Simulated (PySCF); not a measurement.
# C6H12NO: results and run times by method

C6H12NO (SMILES CC=C([O-])NC(C)C) has 20 atoms, and is taken here with a charge of −1 and with spin multiplicity 1. An NMR calculation at the PBE0/pcSseg-1 level (196 basis functions) took 22 s in PySCF, on 1 thread of an Arm Neoverse V2. Every run below took under a minute.

Neighbour distances include: C–O 1.26 Å, C–N 1.44 to 1.45 Å, C–C 1.39 to 1.53 Å, N–H 1.02 Å. NMR calculation, computed with PySCF 2.14.0 (with in-house routines). Settings: pcSseg-1 (196 functions); density fitting. PBE0 took 22 s on 1 thread of an Arm Neoverse V2. Result: mean C shielding 130.8 ppm, mean H shielding 29.88 ppm, HOMO–LUMO gap 4.26 eV.

The geometry is the same as above. Single point, run with PySCF 2.14.0 (with in-house routines). Settings: ma-def2-SVP (204 functions); density fitting. ωB97X-D3(BJ) took 14 s on 1 thread of an Arm Neoverse V2. Result: energy −365.77139 hartree, HOMO–LUMO gap 6.32 eV.

Times are wall-clock times, each measured once on a shared host, where other jobs can slow it. The results hold for the settings shown, and need not be converged.
